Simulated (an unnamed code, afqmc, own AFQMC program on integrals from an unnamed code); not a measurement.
SiNH2 at 14 levels of theory: results, times and hardware

SiNH2 has 4 atoms, and is taken here as neutral and with spin multiplicity 4, which need not be its ground state. A run at the CCSDT(Q)/cc-pVTZ level (92 basis functions) needed 24 s in the unnamed code, on one NVIDIA H100 GPU and 2 threads of an AMD EPYC 7R13 (Zen 3).

Neighbour distances: Si–N 1.59 Å, Si–H 1.51 Å, N–H 1.01 Å. Single points, run with the unnamed code. Settings: unrestricted.

Method    Basis                       Energy (hartree)  Correlation energy (hartree)  Dipole (D)  Wall time  Hardware                                            Notes
BLYP      cc-pVTZ (92 functions)      −345.25853        –                             –           8.0 s      1 × NVIDIA H100 + 2 threads, AMD EPYC 7R13 (Zen 3)
PBE       cc-pVTZ (92 functions)      −345.05916        –                             –           6.5 s      1 × NVIDIA H100 + 2 threads, AMD EPYC 7R13 (Zen 3)
r²SCAN    cc-pVTZ (92 functions)      −345.22792        –                             2.00        4.2 s      1 × NVIDIA H100 + 2 threads, AMD EPYC 7R13 (Zen 3)  also forces
HF        cc-pVTZ (92 functions)      −344.43554        –                             –           2.1 s      1 thread, AMD EPYC 7R13 (Zen 3)
B3LYP     cc-pVTZ (92 functions)      −345.29840        –                             –           4.2 s      1 × NVIDIA H100 + 2 threads, AMD EPYC 7R13 (Zen 3)
PBE0      cc-pVTZ (92 functions)      −345.09336        –                             1.94        5.5 s      1 × NVIDIA H100 + 2 threads, AMD EPYC 7R13 (Zen 3)  also forces
ωB97M-V   cc-pVTZ (92 functions)      −345.22527        –                             1.95        12 s       1 × NVIDIA H100 + 2 threads, AMD EPYC 7R13 (Zen 3)  also forces
B2PLYP    cc-pVTZ (92 functions)      −345.11115        –                             –           8.0 s      1 × NVIDIA H100 + 2 threads, AMD EPYC 7R13 (Zen 3)  6 frozen orbitals
MP2       6-31G* (38 functions)       −344.55424        −0.17872                      –           0.66 s     1 thread, Arm Neoverse V1                           6 frozen orbitals; also forces
RPA@PBE   cc-pVTZ (92 functions)      −344.88138        −0.47065                      –           10 s       1 × NVIDIA H100 + 2 threads, AMD EPYC 7R13 (Zen 3)  6 frozen orbitals
CCSD(T)   def2-TZVPP (101 functions)  −344.72054        −0.28401                      –           9.5 s      1 × NVIDIA H100 + 2 threads, AMD EPYC 7R13 (Zen 3)  6 frozen orbitals
CCSD(T)   def2-QZVPP (187 functions)  −344.75132        −0.30234                      –           6.0 s      1 × NVIDIA H100 + 1 thread, AMD EPYC 7R13 (Zen 3)   6 frozen orbitals
CCSDT(Q)  cc-pVTZ (92 functions)      −344.72180        −0.28624                      –           24 s       1 × NVIDIA H100 + 2 threads, AMD EPYC 7R13 (Zen 3)  6 frozen orbitals

No ratio to PBE/cc-pVTZ is drawn for the higher levels, because of different hardware or settings or searches for a lower state.

Another geometry was used too. Neighbour distances: Si–N 1.80 Å, Si–H 1.49 Å, N–H 1.02 Å. The geometry need not be a minimum. Single points, run with afqmc (an in-house AFQMC program). Settings: cc-pVDZ (42 functions); unrestricted; 11 correlated electrons; integrals made beforehand.

Method    Energy (hartree)  Hardware                                            Notes
AFQMC/HF  −344.66140        1 thread, Arm Neoverse V1                           phaseless, with the HF trial state; statistical error 1.86 millihartree
AFQMC/HF  −344.66054        1 × NVIDIA H100 + 2 threads, AMD EPYC 7R13 (Zen 3)  phaseless, with the HF trial state; statistical error 0.95 millihartree

Another geometry was used too. Neighbour distances: Si–N 1.81 Å, Si–H 1.46 Å, N–H 1.18 Å. The geometry need not be a minimum. Single points, computed with the unnamed code. Each one ran with 1 thread of an Intel Xeon at 2.5 GHz.

Method               Basis                   Energy (hartree)  Wall time  Notes
PBE                  cc-pVDZ (42 functions)  −345.04443        1.6 s      unrestricted
FIC-NEVPT4(SD)(7,8)  6-31G (26 functions)    −345.04146        9.0 s      frozen core; restricted open-shell; scalar-relativistic

No ratio is drawn from the two times, since the runs differ in settings.

The CCSDT(Q)/cc-pVTZ run was launched with:
    dft run in.yaml --threads 2 --pin off --events-out ev --progress --plain --max-ram 16896MiB --backend cuda --devices 0, --max-vram 18GiB

Times are wall-clock times, each measured once on a host shared with other jobs, which makes it rough. Other jobs may have used the GPU too. The times of the unnamed code are those of a development build of December 2026. Unless noted, its times include a search for a lower state from other starts. The results hold for the settings shown, and need not be converged.
